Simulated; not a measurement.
Timings for NaAl: PBE, full CI and more

NaAl has 2 atoms, and is taken here as neutral and with spin multiplicity 1. A run at the full CI/aug-cc-pVDZ level (54 basis functions) finished in 3.8 s, on 1 thread of an Arm Neoverse V1. Every run below took under a minute.

Neighbour distances: Na–Al 3.17 Å. Single points, run with an electronic-structure code. Settings: aug-cc-pVDZ (54 functions). Each one ran with 1 thread of an Arm Neoverse V1.

Method    Energy (hartree)  Correlation energy (hartree)  Wall time  Notes
LDA       −402.76272        –                             7.5 s      unrestricted
PBE       −404.41504        –                             14 s       unrestricted
B97M-V    −404.56755        –                             38 s       unrestricted
r²SCAN    −404.60113        –                             44 s       unrestricted
HF        −403.73224        –                             2.7 s      unrestricted
B3LYP     −404.70228        –                             13 s       unrestricted
PBE0      −404.45027        –                             9.5 s      unrestricted
ωB97M-V   −404.63413        –                             19 s       unrestricted
B2PLYP    −404.42738        –                             17 s       10 frozen orbitals; unrestricted
MP2       −403.77514        −0.05360                      2.0 s      10 frozen orbitals; also forces
RPA@PBE   −403.84525        −0.12573                      20 s       10 frozen orbitals; unrestricted
CCSD(T)   −403.80081        −0.07927                      1.5 s      10 frozen orbitals
CCSDT(Q)  −403.80178        −0.08024                      3.9 s      10 frozen orbitals
full CI   −403.80187        –                             3.8 s      10 frozen orbitals

On like hardware and at like settings, CCSDT(Q) took about 2.7 times as long as CCSD(T), and full CI about 2.6 times. ⟨S²⟩ of the unrestricted determinant reaches 0.85, against 0.00 for a pure spin state. CCSDT(Q) lies 0.97 millihartree below CCSD(T).

The full CI run was launched with:
    dft run in.yaml --threads 1 --pin off --events-out ev --progress --plain --max-ram 2393MiB

Each time is the wall time of a single run on a host shared with other jobs, which makes it rough. The times of the program are those of a development build of December 2026. Unless noted, its times include a search for a lower state from other starts. The results hold for the settings shown, and need not be converged.
